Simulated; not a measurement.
# The cost of calculations on C2H8SiTe

C2H8SiTe (SMILES C[SiH2][Te]C) has 12 atoms, and is taken here as neutral and with spin multiplicity 1. A run at the CCSD(T)/def2-TZVPP level (266 basis functions) needed 58 s, on 4 threads of an Intel Xeon 6975P-C (Granite Rapids). Every run below took under a minute.

Neighbour distances include: Si–Te 2.49 Å, C–Te 2.15 Å, Si–C 1.87 Å, Si–H 1.49 Å. Single points, run with an electronic-structure code. Settings: core potential. Each one ran with 4 threads of an Intel Xeon 6975P-C (Granite Rapids).

| Method | Basis | Energy (hartree) | Correlation energy (hartree) | HOMO–LUMO gap (eV) | Dipole (D) | Wall time | Notes |
| --- | --- | --- | --- | --- | --- | --- | --- |
| LDA | def2-TZVPP (266 functions) | −636.26761 | – | 3.61 | – | 0.80 s |  |
| BLYP-D4 | def2-TZVPP (266 functions) | −638.51694 | – | 3.58 | – | 1.3 s |  |
| B97M-V | def2-TZVPP (266 functions) | −638.52725 | – | 4.05 | – | 4.4 s |  |
| r²SCAN-D4 | def2-TZVPP (266 functions) | −638.63827 | – | 4.10 | 1.74 | 2.5 s | also forces |
| HSE06-D4 | def2-TZVPP (266 functions) | −638.39086 | – | 4.71 | – | 2.0 s |  |
| PBE0-D4 | def2-TZVPP (266 functions) | −638.40526 | – | 5.47 | – | 1.8 s |  |
| r²SCAN0-D4 | def2-TZVPP (266 functions) | −638.60243 | – | 5.75 | – | 2.6 s |  |
| B2PLYP | def2-TZVPP (266 functions) | −638.22937 | – | – | – | 3.5 s | 11 frozen orbitals |
| MP2 | def2-QZVPP (506 functions) | −637.55773 | −1.14774 | – | – | 15 s | 11 frozen orbitals |
| RPA@PBE | def2-TZVPP (266 functions) | −637.81256 | −1.46610 | – | – | 3.5 s | 11 frozen orbitals |
| CCSD(T) | def2-TZVPP (266 functions) | −637.40331 | −1.00814 | – | – | 58 s | 11 frozen orbitals |

On like hardware and at like settings, B2PLYP/def2-TZVPP took about 2.7 times as long as BLYP-D4/def2-TZVPP, RPA@PBE/def2-TZVPP about 2.7 times and CCSD(T)/def2-TZVPP about 45 times. No ratio to BLYP-D4/def2-TZVPP is drawn for r²SCAN-D4/def2-TZVPP or MP2/def2-QZVPP, since the runs differ in settings.

The CCSD(T)/def2-TZVPP run was launched with `dft run in.yaml --threads 4 --pin off --events-out ev --progress --plain --max-ram 10444MiB`.

Each time is the wall time of a single run on a host shared with other jobs, which makes it rough. The program was a development build of December 2026, and later builds may differ in speed. Unless noted, its times include a search for a lower state from other starts. The results hold for the settings shown, and need not be converged.
